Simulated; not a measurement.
# How long does HSE06 take for Al47PN48?

The system is a supercell of composition Al47PN48. A run at the HSE06 level (96 atoms, 1×1×1 shifted k mesh) finished in 11 s, on one NVIDIA H100 GPU and 4 threads of an AMD EPYC 7R13 (Zen 3), building on an earlier run. Every run below took under a minute.

Cell: 96 atoms, edges of 10.842, 10.842 and 10.035 Å, angles of 90°, 90° and 120°, 10.64 Å³ per atom. Single points with forces, run with an electronic-structure code. Settings: no spin polarisation. Each one ran with one NVIDIA H100 GPU and 4 threads of an AMD EPYC 7R13 (Zen 3).
- PBE (plane waves to 420 eV with PAW (an earlier set); 2×2×2 shifted mesh; started from an earlier run; also populations and analysis of states): 5.4 s; gap 2.57 eV, largest force 0.024 eV/Å
- r²SCAN (plane waves to 500 eV with PAW (an earlier set); 1×1×1 shifted mesh): 2.3 s; gap 3.20 eV, largest force 0.351 eV/Å
- HSE06 (plane waves to 420 eV with PAW (an earlier set); 1×1×1 shifted mesh; started from an earlier run; also populations and analysis of states): 11 s; gap 3.93 eV, largest force 0.538 eV/Å

No ratio to PBE is drawn for r²SCAN or HSE06, since the runs differ in settings.

Each time is the wall time of a single run on a shared host, where other jobs can slow it. Other jobs may have used the GPU too. The times of the program are those of a development build of December 2026. Gaps lie between the cell's highest filled and lowest empty level on the k mesh. The results hold for the settings shown, and need not be converged.
